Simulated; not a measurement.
C2HInLiO at 2 levels of theory: results, times and hardware

C2HInLiO (SMILES [CH]1[Li]2[In][O][C]12) has 6 atoms, and is taken here as neutral and with spin multiplicity 2. A run at the CCSD(T)/def2-SVP level (82 basis functions) needed 70 s, on 1 thread of an Intel Xeon at 2.5 GHz (Skylake/Cascade Lake). Every run below took under five minutes.

Neighbour distances include: In–O 2.45 Å, Li–In 3.14 Å, C–O 1.22 Å, C–C 1.26 Å. Single points, run with an electronic-structure code. Settings: unrestricted; core potential. Each one ran with 1 thread of an Intel Xeon at 2.5 GHz (Skylake/Cascade Lake).

Method   Basis                       Energy (hartree)  Correlation energy (hartree)  Wall time  Notes
MP2      def2-TZVPP (176 functions)  −348.73633        −0.84091                      61 s       7 frozen orbitals
CCSD(T)  def2-SVP (82 functions)     −348.25296        −0.54856                      70 s       7 frozen orbitals

No ratio is drawn from the two times, since the runs differ in settings.

The CCSD(T)/def2-SVP run was launched with:
    dft run input.yaml --threads 1 --pin off --max-ram 2610MiB --events-out events.jsonl --progress --plain --runs-dir runs

Times are wall-clock times, each measured once on a shared host, where other jobs can slow it. The times of the program are those of a development build of December 2026. Unless noted, its times include a search for a lower state from other starts. The results hold for the settings shown, and need not be converged.
